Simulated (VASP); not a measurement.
# K2MgZnF6 at 2 levels of theory: results, times and hardware

The system is a periodic cell of composition K2MgZnF6. A run at the HSE06 level (40 atoms, 1×1×1 k mesh) finished in 13 min in VASP, with 1 MPI rank on an Intel Xeon Platinum 8481C (Sapphire Rapids).

Cell: 40 atoms, space group P4_2/mmc, edges of 8.045 Å, angles of 90°, 13.02 Å³ per atom. Single points with forces and stress, computed with VASP 6.6.1. Settings: plane waves to 520 eV with PAW (F, K_sv, Mg, Zn); no spin polarisation.
- PBEsol (1×1×1 shifted mesh; symmetry off): 8.8 min with 1 MPI rank on an Intel Xeon Platinum 8488C (Sapphire Rapids); gap 5.61 eV, pressure 0.0 GPa, largest force 0.076 eV/Å
- HSE06 (1×1×1 mesh; PRECFOCK = Fast): 13 min with 1 MPI rank on an Intel Xeon Platinum 8481C (Sapphire Rapids); gap 7.23 eV, pressure 1.3 GPa, largest force 0.165 eV/Å

No ratio is drawn from the two times, since the runs differ in hardware and settings. The time of HSE06 includes a first step with PBE, which took 2.4 min.

Each step of the HSE06 run was launched with `mpirun -np 1 vasp_gam > vasp.out`.

Times are wall-clock times, each measured once on a host shared with other jobs, which makes it rough. Gaps are read on the k mesh, which can miss the band edges. The 1×1×1 mesh is coarse, and a denser one would cost more. The results hold for the settings shown, and need not be converged.
